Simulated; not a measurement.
# CH5AlO2 at 11 levels of theory: results, times and hardware

CH5AlO2 has 9 atoms, and is taken here with a charge of −1 and with spin multiplicity 2. A run at the CCSD(T)/def2-SVP level (85 basis functions) needed 21 s, on 1 thread of an Arm Neoverse V1.

Neighbour distances: Al–O 1.78 to 1.79 Å, Al–C 2.02 Å, O–H 0.96 Å, C–H 1.11 Å. Single points, run with an electronic-structure code. Settings: def2-SVP (85 functions); unrestricted. Each run used 1 thread of an Arm Neoverse V1.

| Method | Energy (hartree) | Correlation energy (hartree) | Wall time | Notes |
| --- | --- | --- | --- | --- |
| PBE | −433.50431 | – | 3.6 s |  |
| SVWN5 | −431.34514 | – | 1.6 s |  |
| r²SCAN | −433.73929 | – | 7.8 s |  |
| HF | −432.28066 | – | 1.2 s |  |
| B3LYP | −433.88618 | – | 4.2 s |  |
| PBE0-D4 | −433.54339 | – | 4.2 s |  |
| ωB97M-V | −433.76446 | – | 19 s |  |
| B2PLYP | −433.55884 | – | 4.8 s | 8 frozen orbitals |
| MP2 | −432.87220 | −0.59154 | 1.3 s | 8 frozen orbitals |
| RPA@PBE | −433.17883 | −0.93670 | 4.5 s | 8 frozen orbitals |
| CCSD(T) | −432.91773 | −0.63707 | 21 s | 8 frozen orbitals |

No ratio to PBE is drawn for the higher levels, because of different settings or searches for a lower state. MP2 gives 93 % of the correlation energy of CCSD(T).

The CCSD(T) run was launched with `dft run in.yaml --threads 1 --pin off --max-ram 3480MiB --events-out events.jsonl --progress --plain --runs-dir runs`.

Times are wall-clock times, each measured once on a shared host, where other jobs can slow it. The program was a development build of December 2026, and later builds may differ in speed. Unless noted, its times include a search for a lower state from other starts. Results belong to these settings; their convergence is not shown here.
